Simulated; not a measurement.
The cost of calculations on GeSi15

The system is a periodic cell of composition GeSi15. A run at the HSE06 level (128 atoms, 1×1×1 k mesh) finished in 54 s, on one NVIDIA GB200 GPU and 8 threads of an Arm Neoverse V2.

Cell: 128 atoms, space group P1, edges of 15.406 Å, angles of 60°, 20.20 Å³ per atom. Single point with forces, populations and analysis of states, run with an electronic-structure code. Settings: plane waves to 420 eV with PAW; a 1×1×1 k mesh; no spin polarisation. HSE06 took 54 s on one NVIDIA GB200 GPU and 8 threads of an Arm Neoverse V2. Result: gap 1.26 eV, largest force 0.097 eV/Å.

Starting cell: 128 atoms, space group P1, edges of 15.407 Å, angles of 60°, 20.21 Å³ per atom. Relaxation of the atoms and part of the cell, computed with an electronic-structure code. Further output: populations. Settings: plane waves to 420 eV with PAW; a 1×1×1 shifted k mesh; no spin polarisation. PBEsol took 5.7 s on one NVIDIA GB200 GPU and 8 threads of an Arm Neoverse V2. Result: relaxed volume 20.20 Å³/atom, gap 1.01 eV.

The HSE06 run was launched with:
    dft run in.yaml --threads 8 --pin off --max-ram 118750MiB --runs-dir r --events-out ev --progress --plain --backend cuda --devices 0, --max-vram 170GiB

Each time is the wall time of a single run on a shared host, where other jobs can slow it. Other jobs may have used the GPU too. The program was a development build of December 2026, and later builds may differ in speed. Gaps are read on the k mesh, which can miss the band edges. Results belong to these settings; their convergence is not shown here.
